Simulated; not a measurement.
C8H19O3P: results and run times by method

C8H19O3P (SMILES CCCCCCCCP(=O)(O)O) has 31 atoms, and is taken here as neutral and with spin multiplicity 3, which need not be its ground state. A run at the PBE0-D4/def2-SVP level (267 basis functions) needed 41 s, on 4 threads of an Arm Neoverse V2. Every run below took under a minute.

Neighbour distances include: P–O 1.50 to 1.65 Å, C–P 1.81 Å, C–C 1.53 to 1.54 Å, O–H 0.98 Å. Single points, run with an electronic-structure code. Settings: def2-SVP (267 functions); unrestricted; no search from other starts. Each one ran with 4 threads of an Arm Neoverse V2.

Method   Energy (hartree)  Wall time  Notes
PBE-D4   −881.83042        36 s       started from an earlier run
PBE0-D4  −881.89404        41 s

No cost ratio is given, since the runs differ in settings.

The PBE0-D4 run was launched with:
    dft run in.yaml --threads 4 --pin off --events-out ev --progress --plain --max-ram 6963MiB

Times are wall-clock times, each measured once on a host shared with other jobs, which makes it rough. The times of the program are those of a development build of December 2026. Results belong to these settings; their convergence is not shown here.
